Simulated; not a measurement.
Timings for Cd16Si17P32: PBEsol and HSE06

The system is a supercell of composition Cd16Si17P32 with a charge of +2 per cell. A run at the HSE06 level (65 atoms, 1×1×1 shifted k mesh) took 20 s, on one NVIDIA GB200 GPU and 8 threads of an Arm Neoverse V2. Every run below took under a minute.

Cell: 65 atoms, edges of 11.289, 11.289 and 10.501 Å, angles of 90°, 20.59 Å³ per atom. Single point with forces, populations and analysis of states, run with an electronic-structure code. Settings: plane waves to 420 eV with PAW; a 1×1×1 shifted k mesh; no spin polarisation; symmetry off. HSE06 took 20 s on one NVIDIA GB200 GPU and 8 threads of an Arm Neoverse V2. Result: gap 1.96 eV, largest force 0.279 eV/Å.

Starting cell: 65 atoms, edges of 11.289, 11.289 and 10.501 Å, angles of 90°, 20.59 Å³ per atom. Its atoms' positions may differ from those above. Relaxation of the atoms, computed with an electronic-structure code. Further output: populations. Settings: plane waves to 420 eV with PAW; a 1×1×1 shifted k mesh; no spin polarisation; symmetry off. PBEsol took 8.0 s on one NVIDIA GB200 GPU and 8 threads of an Arm Neoverse V2. Result: gap 1.35 eV.

The HSE06 run was launched with:
    dft run in.yaml --threads 8 --pin off --max-ram 118750MiB --runs-dir r --events-out ev --progress --plain --backend cuda --devices 0, --max-vram 170GiB

Each time is the wall time of a single run on a host shared with other jobs, which makes it rough. Other jobs may have used the GPU too. The program was a development build of December 2026, and later builds may differ in speed. Gaps lie between the cell's highest filled and lowest empty level on the k mesh. Results belong to these settings; their convergence is not shown here.
